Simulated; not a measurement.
# The cost of calculations on CH5GeN

CH5GeN (SMILES [CH3][Ge][NH2]) has 8 atoms, and is taken here as neutral and with spin multiplicity 1. A run at the CCSD(T)/def2-QZVPP level (353 basis functions) took 14 s, on one NVIDIA H100 GPU and 2 threads of an AMD EPYC 7R13 (Zen 3). Every run below took under a minute.

Neighbour distances: Ge–N 1.82 Å, Ge–C 2.00 Å, N–H 1.01 Å, C–H 1.09 to 1.10 Å. Single points, computed with an electronic-structure code.

| Method | Basis | Energy (hartree) | Correlation energy (hartree) | HOMO–LUMO gap (eV) | Dipole (D) | Wall time | Hardware | Notes |
| --- | --- | --- | --- | --- | --- | --- | --- | --- |
| LDA | def2-TZVPP (180 functions) | −2168.91350 | – | 2.99 | – | 1.3 s | 2 threads, AMD EPYC 7R13 (Zen 3) |  |
| revPBE-D4 | def2-TZVPP (180 functions) | −2172.74451 | – | 3.10 | – | 2.0 s | 2 threads, AMD EPYC 7R13 (Zen 3) |  |
| B97M-V | def2-TZVPP (180 functions) | −2172.51492 | – | 3.47 | – | 7.5 s | 2 threads, AMD EPYC 7R13 (Zen 3) |  |
| r²SCAN-D4 | def2-TZVPP (180 functions) | −2172.84905 | – | 3.39 | 1.52 | 4.8 s | 2 threads, AMD EPYC 7R13 (Zen 3) | also forces |
| HSE06-D4 | def2-TZVPP (180 functions) | −2172.53656 | – | 4.14 | – | 4.4 s | 2 threads, AMD EPYC 7R13 (Zen 3) |  |
| PBE0-D4 | def2-TZVPP (180 functions) | −2172.54179 | – | 4.91 | – | 2.5 s | 2 threads, AMD EPYC 7R13 (Zen 3) |  |
| ωB97X-V | def2-TZVPP (180 functions) | −2172.69266 | – | 9.21 | – | 7.5 s | 2 threads, AMD EPYC 7R13 (Zen 3) |  |
| B2PLYP | def2-TZVPP (180 functions) | −2172.46574 | – | – | – | 4.5 s | 2 threads, AMD EPYC 7R13 (Zen 3) | 11 frozen orbitals |
| RPA@PBE | def2-TZVPP (180 functions) | −2171.61294 | −1.02094 | – | – | 6.5 s | 2 threads, AMD EPYC 7R13 (Zen 3) | 11 frozen orbitals |
| CCSD(T) | def2-TZVPP (180 functions) | −2171.32095 | −0.68282 | – | – | 4.5 s | 1 × NVIDIA H100 + 2 threads, AMD EPYC 7R13 (Zen 3) | 11 frozen orbitals |
| CCSD(T) | def2-QZVPP (353 functions) | −2171.63899 | −0.95398 | – | – | 14 s | 1 × NVIDIA H100 + 2 threads, AMD EPYC 7R13 (Zen 3) | 11 frozen orbitals |

No ratio to LDA/def2-TZVPP is drawn for the higher levels, because of different hardware or settings or possibly different loads on the hosts. A busy host probably lengthened the run of HSE06-D4/def2-TZVPP.

The CCSD(T)/def2-QZVPP run was launched with `dft run in.yaml --threads 2 --pin off --events-out ev --progress --plain --max-ram 20480MiB --backend cuda --devices 0, --max-vram 18GiB`.

Times are wall-clock times, each measured once on a host shared with other jobs, which makes it rough. Other jobs may have used the GPU too. The times of the program are those of a development build of December 2026. Unless noted, its times include a search for a lower state from other starts. Results belong to these settings; their convergence is not shown here.
